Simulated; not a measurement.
# How long does CCSD(T) take for InNH3Cl3?

InNH3Cl3 (SMILES [NH3+][In-]([Cl])([Cl])[Cl]) has 8 atoms, and is taken here as neutral and with spin multiplicity 3, which need not be its ground state. A run at the CCSD(T)/def2-SVP level (109 basis functions) took 59 s, on 2 threads of an Arm Neoverse V1. Every run below took under five minutes.

Neighbour distances: In–Cl 2.43 to 2.79 Å, In–N 2.35 Å, N–H 1.02 Å. Single points, computed with an electronic-structure code. Settings: unrestricted; core potential. Each one ran with 2 threads of an Arm Neoverse V1.
- MP2 (def2-TZVPP, 249 functions; 20 frozen orbitals): 23 s; energy −1625.11125 hartree, correlation energy −1.05640 hartree
- CCSD(T) (def2-SVP, 109 functions; 20 frozen orbitals): 59 s; energy −1624.23189 hartree, correlation energy −0.71804 hartree

No ratio is drawn from the two times, since the runs differ in settings.

The CCSD(T)/def2-SVP run was launched with `dft run input.yaml --threads 2 --pin off --max-ram 5220MiB --events-out events.jsonl --progress --plain --runs-dir runs`.

Each time is the wall time of a single run on a host shared with other jobs, which makes it rough. The program was a development build of December 2026, and later builds may differ in speed. Unless noted, its times include a search for a lower state from other starts. The results hold for the settings shown, and need not be converged.
